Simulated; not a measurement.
# C5H10Br2 at 11 levels of theory: results, times and hardware

C5H10Br2 (SMILES CC(Br)C(C)(C)Br) has 17 atoms, and is taken here as neutral and with spin multiplicity 1. A run at the CCSD(T)/def2-TZVPP level (391 basis functions) took 13 s, on one NVIDIA H100 GPU and 4 threads of an AMD EPYC 7R13 (Zen 3). Every run below took under a minute.

Neighbour distances: C–Br 1.98 to 2.00 Å, C–C 1.51 to 1.53 Å, C–H 1.09 Å. Single points, computed with an electronic-structure code. Each run used one NVIDIA H100 GPU and 4 threads of an AMD EPYC 7R13 (Zen 3).

| Method | Basis | Energy (hartree) | Correlation energy (hartree) | HOMO–LUMO gap (eV) | Dipole (D) | Wall time | Notes |
| --- | --- | --- | --- | --- | --- | --- | --- |
| LDA | def2-TZVPP (391 functions) | −5335.98447 | – | 4.65 | – | 1.6 s |  |
| BLYP-D4 | def2-TZVPP (391 functions) | −5344.91879 | – | 4.68 | – | 1.8 s |  |
| B97M-V | def2-TZVPP (391 functions) | −5344.04220 | – | 5.47 | – | 2.5 s |  |
| r²SCAN-D4 | def2-TZVPP (391 functions) | −5344.80941 | – | 5.22 | 0.58 | 2.3 s | also forces |
| HSE06-D4 | def2-TZVPP (391 functions) | −5344.12863 | – | 6.23 | – | 2.3 s |  |
| LC-ωPBE | def2-TZVPP (391 functions) | −5344.12352 | – | 12.05 | – | 2.0 s |  |
| PBE0-D4 | def2-TZVPP (391 functions) | −5344.13322 | – | 7.01 | – | 1.9 s |  |
| B2PLYP | def2-TZVPP (391 functions) | −5343.99869 | – | – | – | 2.5 s | 23 frozen orbitals |
| MP2 | def2-QZVPP (763 functions) | −5342.31369 | −2.13234 | – | – | 7.5 s | 23 frozen orbitals |
| RPA@PBE | def2-TZVPP (391 functions) | −5342.27985 | −2.28586 | – | – | 4.4 s | 23 frozen orbitals |
| CCSD(T) | def2-TZVPP (391 functions) | −5341.62710 | −1.55289 | – | – | 13 s | 23 frozen orbitals |

No ratio to LDA/def2-TZVPP is drawn for the higher levels, because of different settings or a GPU on a shared host.

The CCSD(T)/def2-TZVPP run was launched with `dft run in.yaml --threads 4 --pin off --events-out ev --progress --plain --max-ram 63488MiB --backend cuda --devices 0, --max-vram 37GiB`.

Times are wall-clock times, each measured once on a host shared with other jobs, which makes it rough. Other jobs may have used the GPU too. The times of the program are those of a development build of December 2026. Unless noted, its times include a search for a lower state from other starts. The results hold for the settings shown, and need not be converged.
